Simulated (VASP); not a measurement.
# Timings for TmCuTe2: PBE and r²SCAN

The system is a crystal of composition TmCuTe2. A run at the r²SCAN level (4 atoms, 5×5×3 k mesh) finished in 28 min in VASP, with 1 MPI rank on an AMD EPYC (Zen 5).

Cell: 4 atoms, space group P-3m1, edges of 4.218, 4.218 and 6.643 Å, angles of 90°, 90° and 120°, 25.59 Å³ per atom. Single points with forces, stress, populations and fields on a grid, computed with VASP 6.6.1. Settings: spin-polarised.

| Method | Basis | k mesh | Gap (eV) | Pressure (GPa) | Largest force (eV/Å) | Net moment (μB) | Wall time | Hardware | Notes |
| --- | --- | --- | --- | --- | --- | --- | --- | --- | --- |
| PBE+U | PAW (Cu, Te, Tm), 600 eV | 4×4×2 | none | 2.1 | 0.655 | 1.46 | 7.7 min | 1 MPI rank, Intel Xeon Platinum 8559C (Emerald Rapids) | U = 6 eV on Tm |
| r²SCAN | PAW (Cu, Te, Tm), 800 eV | 5×5×3 | none | 0.9 | 0.196 | 1.65 | 28 min | 1 MPI rank, AMD EPYC (Zen 5) |  |

No ratio is drawn from the two times, since the runs differ in hardware and settings. The time of r²SCAN includes a first step with PBE, which took 11 min.

Each step of the r²SCAN run was launched with `mpirun -np 1 vasp_std > vasp.out`.

Each time is the wall time of a single run on a host shared with other jobs, which makes it rough. The 4×4×2 mesh is coarse, and a denser one would cost more. Some runs may not have reached the lowest state. Results belong to these settings; their convergence is not shown here.
